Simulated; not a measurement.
NaNbCu2S4 at 3 levels of theory: results, times and hardware

The system is a crystal of composition NaNbCu2S4. A run at the HSE06 level (16 atoms, 2×4×4 k mesh) took 9.0 min, on 6 threads of an Intel Xeon Platinum 8488C (Sapphire Rapids). Every run below took under ten minutes.

Cell: 16 atoms, space group Ama2, edges of 7.528, 9.580 and 9.580 Å, angles of 146.4°, 90° and 90°, 23.91 Å³ per atom. Single points with forces, stress, DOS, Bader charges, populations and fields on a grid, computed with an electronic-structure code. Settings: no spin polarisation. Each one ran with 6 threads of an Intel Xeon Platinum 8488C (Sapphire Rapids).

Method  Basis                         k mesh  Gap (eV)  Pressure (GPa)  Largest force (eV/Å)  Wall time  Notes
r²SCAN  PAW (an earlier set), 500 eV  4×6×6   1.92      0.0             0.007                 2.7 min    also bands on a path
HSE06   PAW (an earlier set), 420 eV  2×4×4   2.70      0.3             0.367                 9.0 min    also bands on a path
PBE0    PAW (an earlier set), 420 eV  2×4×4   3.42      0.2             0.377                 4.4 min

No ratio to r²SCAN is drawn for HSE06 or PBE0, since the runs differ in settings.

Starting cell: 16 atoms, space group Ama2, edges of 7.451, 9.616 and 9.616 Å, angles of 146.5°, 90° and 90°, 23.76 Å³ per atom. Relaxation of cell and atoms, run with an electronic-structure code. Settings: plane waves to 500 eV with PAW (an earlier set); a 4×4×4 k mesh; no spin polarisation. r²SCAN took 7.1 min on 6 threads of an Intel Xeon Platinum 8488C (Sapphire Rapids). Result: relaxed volume 23.91 Å³/atom, gap 1.92 eV.

The HSE06 run was launched with:
    dft run input.yaml --threads 6 --pin off --max-ram 14336MiB --backend cpu --events-out ev --progress --plain --runs-dir out

Each time is the wall time of a single run on a shared host, where other jobs can slow it. The times of the program are those of a development build of December 2026. Gaps are read on the k mesh, which can miss the band edges. The results hold for the settings shown, and need not be converged.
